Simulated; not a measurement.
# The cost of calculations on CH9BClNSi2

CH9BClNSi2 has 15 atoms, and is taken here with a charge of +1 and with spin multiplicity 2. A run at the r²SCANh-D4/aug-cc-pVDZ level (231 basis functions) needed 94 s, on 4 threads of an Arm Neoverse V2. Every run below took under five minutes.

Neighbour distances include: Si–Cl 2.06 Å, Si–N 1.73 to 1.77 Å, Si–C 1.86 Å, B–N 1.41 Å. Single points, computed with an electronic-structure code. Settings: unrestricted. Hardware for each run: 4 threads of an Arm Neoverse V2.

| Method | Basis | Energy (hartree) | Wall time | Notes |
| --- | --- | --- | --- | --- |
| HSE06 | 6-31G (84 functions) | −1163.66965 | 19 s | scalar-relativistic |
| r²SCANh-D4 | aug-cc-pVDZ (231 functions) | −1161.90625 | 94 s |  |

No cost ratio is given, since the runs differ in settings.

The r²SCANh-D4/aug-cc-pVDZ run was launched with `dft run in.yaml --threads 4 --pin off --events-out ev --progress --plain --max-ram 11315MiB`.

Each time is the wall time of a single run on a shared host, where other jobs can slow it. The times of the program are those of a development build of December 2026. Unless noted, its times include a search for a lower state from other starts. Results belong to these settings; their convergence is not shown here.
